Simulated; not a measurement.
# InAlBBrF at 3 levels of theory: results, times and hardware

InAlBBrF has 5 atoms, and is taken here with a charge of +1 and with spin multiplicity 1. A run at the CCSD(T)/def2-SVP level (104 basis functions) took 14 s, on 2 threads of an Arm Neoverse V1. Every run below took under a minute.

Neighbour distances include: In–Br 2.93 Å, In–B 2.82 Å, Al–Br 2.37 Å, Al–B 2.35 Å. Single points, run with an electronic-structure code. Settings: core potential. Hardware for each run: 2 threads of an Arm Neoverse V1.
- PBE0 (def2-TZVPD, 233 functions; also forces): 14 s; energy −3130.78198 hartree, HOMO–LUMO gap 3.52 eV
- MP2 (def2-TZVPP, 202 functions; 20 frozen orbitals): 9.9 s; energy −3128.52408 hartree, correlation energy −0.92651 hartree
- CCSD(T) (def2-SVP, 104 functions; 20 frozen orbitals): 14 s; energy −3127.68251 hartree, correlation energy −0.64738 hartree

No ratio to PBE0/def2-TZVPD is drawn for MP2/def2-TZVPP or CCSD(T)/def2-SVP, since the runs differ in settings.

The CCSD(T)/def2-SVP run was launched with `dft run input.yaml --threads 2 --pin off --max-ram 4350MiB --events-out events.jsonl --progress --plain --runs-dir runs`.

Each time is the wall time of a single run on a shared host, where other jobs can slow it. The times of the program are those of a development build of December 2026. Unless noted, its times include a search for a lower state from other starts. Results belong to these settings; their convergence is not shown here.
